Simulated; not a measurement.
# The cost of calculations on GaO3

GaO3 has 4 atoms, and is taken here as neutral and with spin multiplicity 4, which need not be its ground state. A run at the CCSD(T)/def2-TZVPP level (141 basis functions) took 95 s, on 4 threads of an Arm Neoverse V2, building on an earlier run. Every run below took under five minutes.

Neighbour distances: Ga–O 1.70 Å, O–O 1.21 Å. No bond of normal length joins GaO and O2, which come within 3.87 Å. Single points, run with an electronic-structure code. Settings: unrestricted; no search from other starts. Hardware for each run: 4 threads of an Arm Neoverse V2.

| Method | Basis | Energy (hartree) | Correlation energy (hartree) | Wall time | Notes |
| --- | --- | --- | --- | --- | --- |
| BLYP-D4 | def2-TZVP (141 functions) | −2150.53245 | – | 1.4 s | started from an earlier run |
| PBE-D4 | def2-TZVP (141 functions) | −2149.95221 | – | 1.6 s | started from an earlier run |
| r²SCAN-D4 | def2-TZVP (141 functions) | −2150.33918 | – | 3.8 s | started from an earlier run |
| HF | 6-31G (54 functions) | −2147.27631 | – | 1.3 s |  |
| BHLYP-D4 | def2-TZVP (141 functions) | −2150.30945 | – | 4.9 s | started from an earlier run |
| PBE0-D4 | def2-TZVP (141 functions) | −2149.96101 | – | 4.7 s | started from an earlier run |
| ωB97X-V | def2-TZVP (141 functions) | −2150.18497 | – | 12 s | started from an earlier run |
| PBE-QIDH | def2-TZVP (141 functions) | −2149.56066 | – | 20 s | 12 frozen orbitals; started from an earlier run |
| MP2 | def2-TZVP (141 functions) | −2148.60567 | −0.81441 | 11 s | 12 frozen orbitals; started from an earlier run |
| RPA@PBE | def2-TZVP (141 functions) | −2149.02893 | −1.32956 | 2.5 s | 12 frozen orbitals; started from an earlier run |
| CCSD(T) | def2-TZVPP (141 functions) | −2148.65155 | −0.86029 | 95 s | 12 frozen orbitals; started from an earlier run |

No ratio to PBE-D4/def2-TZVP is drawn for the higher levels, because of different settings or a start from an earlier run.

The CCSD(T)/def2-TZVPP run was launched with `dft run in.yaml --threads 4 --pin off --events-out ev --progress --plain --max-ram 3916MiB`.

Each time is the wall time of a single run on a host shared with other jobs, which makes it rough. The times of the program are those of a development build of December 2026. Results belong to these settings; their convergence is not shown here.
